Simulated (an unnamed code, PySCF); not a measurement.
# What SVWN5 cost for C3H6BrCl

C3H6BrCl (SMILES CC(Br)CCl) has 11 atoms, and is taken here as neutral and with spin multiplicity 1.

Neighbour distances: C–Br 1.97 Å, C–Cl 1.79 Å, C–C 1.52 Å, C–H 1.09 Å. Single points with forces, computed with PySCF 2.14.0. Hardware for each run: 1 thread of an Intel Xeon at 2.5 GHz (Skylake/Cascade Lake).

| Method | Basis | Energy (hartree) | Correlation energy (hartree) | HOMO–LUMO gap (eV) | Dipole (D) | Wall time | Notes |
| --- | --- | --- | --- | --- | --- | --- | --- |
| SVWN5 | 6-31G* (104 functions) | −3145.80971 | – | 5.24 | 3.19 | 2.0 min |  |
| r²SCAN | STO-3G (48 functions) | −3117.74017 | – | 6.62 | 3.08 | 73 s |  |
| HF | def2-SVP (122 functions) | −3148.46781 | – | 14.65 | 3.30 | 57 s |  |
| B3LYP | 6-31G* (111 functions) | −3152.01809 | – | 7.15 | 3.18 | 2.3 min | Cartesian functions |
| PBE0 | def2-SVP (122 functions) | −3151.15648 | – | 7.72 | 2.93 | 3.3 min |  |
| MP2 | def2-SVP (122 functions) | −3149.26423 | −0.79642 | – | – | 2.0 min | 17 frozen orbitals |

At the same numerical settings on the same kind of machine, MP2/def2-SVP took about 2.1 times as long as HF/def2-SVP. No ratio to HF/def2-SVP is drawn for B3LYP/6-31G* or PBE0/def2-SVP, because of different settings or possibly different loads on the hosts. A busy host probably lengthened the run of PBE0/def2-SVP.

Another geometry was used too. Neighbour distances: C–Br 1.99 Å, C–Cl 1.81 Å, C–C 1.52 Å, C–H 1.10 Å. Single points, computed with the unnamed code. Each run used 2 threads of an Intel Xeon 6975P-C (Granite Rapids).

| Method | Basis | Energy (hartree) | Correlation energy (hartree) | Notes |
| --- | --- | --- | --- | --- |
| MP2 | def2-TZVPP (267 functions) | −3150.06677 | −0.99140 | 17 frozen orbitals |
| CCSD(T) | def2-SVP (122 functions) | −3149.34017 | −0.86913 | 17 frozen orbitals |

The CCSD(T)/def2-SVP run was launched with `dft run input.yaml --threads 2 --pin off --max-ram 5220MiB --events-out events.jsonl --progress --plain --runs-dir runs`.

Each time is the wall time of a single run on a host shared with other jobs, which makes it rough. The unnamed code was a development build of December 2026. The results hold for the settings shown, and need not be converged.
